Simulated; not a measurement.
# How long does CCSD(T) take for CH7AlClNSi?

CH7AlClNSi has 12 atoms, and is taken here as neutral and with spin multiplicity 1. A run at the CCSD(T)/def2-TZVPP level (286 basis functions) took 56 s, on 4 threads of an AMD EPYC 9R05. Every run below took under a minute.

Neighbour distances include: Al–Cl 2.43 Å, C–Cl 1.87 Å, Si–N 1.71 Å, Si–C 1.87 Å. Single points, run with an electronic-structure code. Each run used 4 threads of an AMD EPYC 9R05.

| Method | Basis | Energy (hartree) | Correlation energy (hartree) | HOMO–LUMO gap (eV) | Dipole (D) | Wall time | Notes |
| --- | --- | --- | --- | --- | --- | --- | --- |
| LDA | def2-TZVPP (286 functions) | −1084.72676 | – | 4.19 | – | 0.60 s |  |
| BLYP-D4 | def2-TZVPP (286 functions) | −1089.25404 | – | 4.27 | – | 0.90 s |  |
| B97M-V | def2-TZVPP (286 functions) | −1089.03084 | – | 4.87 | – | 3.1 s |  |
| r²SCAN-D4 | def2-TZVPP (286 functions) | −1089.14666 | – | 4.82 | 2.34 | 1.9 s | also forces |
| CAM-B3LYP-D4 | def2-TZVPP (286 functions) | −1089.26958 | – | 8.86 | – | 1.8 s |  |
| HSE06-D4 | def2-TZVPP (286 functions) | −1088.76161 | – | 5.74 | – | 1.6 s |  |
| PBE0-D4 | def2-TZVPP (286 functions) | −1088.78821 | – | 6.51 | – | 1.5 s |  |
| B2PLYP | def2-TZVPP (286 functions) | −1088.83201 | – | – | – | 2.4 s | 17 frozen orbitals |
| MP2 | def2-QZVPP (534 functions) | −1087.71763 | −0.84615 | – | – | 10 s | 17 frozen orbitals |
| RPA@PBE | def2-TZVPP (286 functions) | −1088.12872 | −1.35670 | – | – | 2.0 s | 17 frozen orbitals |
| CCSD(T) | def2-TZVPP (286 functions) | −1087.71689 | −0.87931 | – | – | 56 s | 17 frozen orbitals |

At the same numerical settings on the same kind of machine, B2PLYP/def2-TZVPP took about 0.77 times as long as B97M-V/def2-TZVPP, RPA@PBE/def2-TZVPP about 0.67 times and CCSD(T)/def2-TZVPP about 18 times. A ratio under one can come from fewer iterations or a quieter host. No ratio to B97M-V/def2-TZVPP is drawn for MP2/def2-QZVPP, since the runs differ in settings.

The CCSD(T)/def2-TZVPP run was launched with `dft run in.yaml --threads 4 --pin off --events-out ev --progress --plain --max-ram 10444MiB`.

Each time is the wall time of a single run on a host shared with other jobs, which makes it rough. The times of the program are those of a development build of December 2026. Unless noted, its times include a search for a lower state from other starts. The results hold for the settings shown, and need not be converged.
